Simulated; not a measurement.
# C4H7NOS2: results and run times by method

C4H7NOS2 (SMILES NC(=O)C1CSCS1) has 15 atoms, and is taken here as neutral and with spin multiplicity 1. A run at the CCSD(T)/def2-SVP level (155 basis functions) needed 40 s, on 4 threads of an Arm Neoverse V1.

Neighbour distances include: C–S 1.82 to 1.85 Å, C–O 1.22 Å, C–N 1.35 Å, C–C 1.53 to 1.55 Å. Single points, computed with an electronic-structure code. Each one ran with 4 threads of an Arm Neoverse V1.

| Method | Basis | Energy (hartree) | Correlation energy (hartree) | HOMO–LUMO gap (eV) | Dipole (D) | Wall time | Notes |
| --- | --- | --- | --- | --- | --- | --- | --- |
| PBE0 | def2-SVPD (233 functions) | −1081.99360 | – | 6.31 | 2.82 | 8.1 s | also forces |
| MP2 | def2-TZVPP (368 functions) | −1081.51883 | −1.45007 | – | – | 12 s | 16 frozen orbitals |
| CCSD(T) | def2-SVP (155 functions) | −1080.72157 | −1.25952 | – | – | 40 s | 16 frozen orbitals |

No ratio to PBE0/def2-SVPD is drawn for MP2/def2-TZVPP or CCSD(T)/def2-SVP, since the runs differ in settings.

Another geometry was used too. Neighbour distances include: C–S 1.80 to 1.85 Å, C–O 1.21 Å, C–N 1.35 Å, C–C 1.52 to 1.53 Å. Single point, run with an electronic-structure code. Settings: def2-SVP (155 functions); no search from other starts. r²SCAN-D4 took 2.3 s on 4 threads of an Arm Neoverse V1. Result: energy −1082.34478 hartree.

The CCSD(T)/def2-SVP run was launched with `dft run input.yaml --threads 4 --pin off --max-ram 7830MiB --events-out events.jsonl --progress --plain --runs-dir runs`.

Each time is the wall time of a single run on a shared host, where other jobs can slow it. The times of the program are those of a development build of December 2026. Unless noted, its times include a search for a lower state from other starts. The results hold for the settings shown, and need not be converged.
